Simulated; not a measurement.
# WMoTe4: results and run times by method

The system is a crystal of composition WMoTe4. A run at the HSE06 level (6 atoms, 6×6×2 k mesh) took 11 min, on 4 threads of an Arm Neoverse V1.

Cell: 6 atoms, space group P-6m2, edges of 3.558, 3.558 and 15.379 Å, angles of 90°, 90° and 120°, 28.10 Å³ per atom. Single points with forces and stress, computed with an electronic-structure code. Settings: plane waves to 420 eV with PAW; no spin polarisation. Hardware for each run: 4 threads of an Arm Neoverse V1.

| Method | k mesh | Gap (eV) | Pressure (GPa) | Largest force (eV/Å) | Wall time | Notes |
| --- | --- | --- | --- | --- | --- | --- |
| PBE | 6×6×1 | 0.89 | 0.1 | 0.004 | 2.1 s |  |
| PBEsol | 12×12×2 | 0.89 | −3.4 | 0.346 | 70 s | also bands on a path, DOS, Bader charges and populations |
| HSE06 | 6×6×2 | 1.27 | −3.2 | 0.513 | 11 min | also bands on a path, DOS and populations |

No ratio to PBE is drawn for HSE06, since the runs differ in settings.

The HSE06 run was launched with `dft run input.yaml --threads 4 --pin off --max-ram 8192MiB --backend cpu --events-out ev --progress --plain --runs-dir out`.

Times are wall-clock times, each measured once on a host shared with other jobs, which makes it rough. The program was a development build of December 2026, and later builds may differ in speed. Gaps are read on the k mesh, which can miss the band edges. Results belong to these settings; their convergence is not shown here.
